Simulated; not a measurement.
# CB at 10 levels of theory: results, times and hardware

CB has 2 atoms, and is taken here as neutral and with spin multiplicity 6, which need not be its ground state. A run at the CCSD(T)/def2-QZVPP level (114 basis functions) needed 2.4 s, on 4 threads of an Arm Neoverse V1. Every run below took under ten seconds.

Neighbour distances: B–C 1.48 Å. Single points, computed with an electronic-structure code. Settings: def2-QZVPP (114 functions); unrestricted.

| Method | Energy (hartree) | Correlation energy (hartree) | Wall time | Hardware | Notes |
| --- | --- | --- | --- | --- | --- |
| BLYP | −62.50610 | – | 1.6 s | 1 thread, Arm Neoverse V1 |  |
| PBE | −62.44285 | – | 1.5 s | 1 thread, Arm Neoverse V1 |  |
| B97M-V | −62.54802 | – | 6.0 s | 1 thread, Arm Neoverse V1 |  |
| r²SCAN | −62.51563 | – | 3.8 s | 1 thread, Arm Neoverse V1 |  |
| HF | −62.26084 | – | 1.2 s | 1 thread, Arm Neoverse V1 |  |
| B3LYP | −62.53400 | – | 1.1 s | 1 thread, Arm Neoverse V1 |  |
| PBE0 | −62.45857 | – | 1.1 s | 1 thread, Arm Neoverse V1 |  |
| ωB97M-V | −62.50624 | – | 3.5 s | 1 thread, Arm Neoverse V1 |  |
| B2PLYP | −62.47474 | – | 2.1 s | 1 thread, Arm Neoverse V1 | 2 frozen orbitals |
| CCSD(T) | −62.39398 | −0.13315 | 2.4 s | 4 threads, Arm Neoverse V1 | 2 frozen orbitals |

No ratio to PBE is drawn for the higher levels, because of different hardware or searches for a lower state.

The CCSD(T) run was launched with `dft run in.yaml --threads 4 --pin off --events-out ev --progress --plain --max-ram 9574MiB`.

Times are wall-clock times, each measured once on a shared host, where other jobs can slow it. The times of the program are those of a development build of December 2026. Unless noted, its times include a search for a lower state from other starts. The results hold for the settings shown, and need not be converged.
